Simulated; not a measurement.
# CHClISi at 2 levels of theory: results, times and hardware

CHClISi (SMILES Cl[C]=[SiH]I) has 5 atoms, and is taken here as neutral and with spin multiplicity 2. A run at the r²SCAN-D4/def2-SVP level (81 basis functions) needed 12 s, on 1 thread of an Arm Neoverse V2.

Neighbour distances: Si–I 2.49 Å, C–Cl 1.69 Å, Si–C 1.79 Å, Si–H 1.44 Å. Single points, computed with an electronic-structure code. Settings: unrestricted. Hardware for each run: 1 thread of an Arm Neoverse V2.

| Method | Basis | Energy (hartree) | Wall time | Notes |
| --- | --- | --- | --- | --- |
| r²SCAN-D4 | def2-SVP (81 functions) | −1085.76965 | 12 s | no search from other starts; core potential |
| HF | STO-3G (51 functions) | −7628.76093 | 5.7 s |  |

No ratio is drawn from the two times, since the runs differ in settings. ⟨S²⟩ of the unrestricted determinant reaches 1.51, against 0.75 for a pure spin state.

The r²SCAN-D4/def2-SVP run was launched with `dft run input.yaml --threads 1 --pin off --max-ram 2610MiB --events-out events.jsonl --progress --plain --runs-dir runs`.

Times are wall-clock times, each measured once on a host shared with other jobs, which makes it rough. The program was a development build of December 2026, and later builds may differ in speed. Unless noted, its times include a search for a lower state from other starts. The results hold for the settings shown, and need not be converged.
